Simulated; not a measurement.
How long does CCSD(T) take for C6H8O2?

C6H8O2 (SMILES COCC1=CC=C1O) has 16 atoms, and is taken here as neutral and with spin multiplicity 1. A run at the CCSD(T)/def2-SVP level (152 basis functions) finished in 94 s, on 2 threads of an Arm Neoverse V1. Every run below took under five minutes.

Neighbour distances: C–O 1.33 to 1.43 Å, C–C 1.35 to 1.57 Å, O–H 0.98 Å, C–H 1.09 to 1.11 Å. Single points, computed with an electronic-structure code. Each run used 2 threads of an Arm Neoverse V1.

Method   Basis                       Energy (hartree)  Correlation energy (hartree)  Wall time  Notes
MP2      def2-TZVPP (360 functions)  −383.01951        −1.44759                      24 s       8 frozen orbitals
CCSD(T)  def2-SVP (152 functions)    −382.41085        −1.27675                      94 s       8 frozen orbitals

No ratio is drawn from the two times, since the runs differ in settings.

Another geometry was used too. Neighbour distances: C–O 1.34 to 1.42 Å, C–C 1.33 to 1.56 Å, O–H 0.97 Å, C–H 1.07 to 1.10 Å. Single point, computed with an electronic-structure code. Settings: def2-SVP (152 functions); no search from other starts. r²SCAN-D4 took 3.9 s on 2 threads of an Arm Neoverse V1. Result: energy −383.24129 hartree, HOMO–LUMO gap 1.96 eV.

The CCSD(T)/def2-SVP run was launched with:
    dft run input.yaml --threads 2 --pin off --max-ram 5220MiB --events-out events.jsonl --progress --plain --runs-dir runs

Times are wall-clock times, each measured once on a host shared with other jobs, which makes it rough. The times of the program are those of a development build of December 2026. Unless noted, its times include a search for a lower state from other starts. Results belong to these settings; their convergence is not shown here.
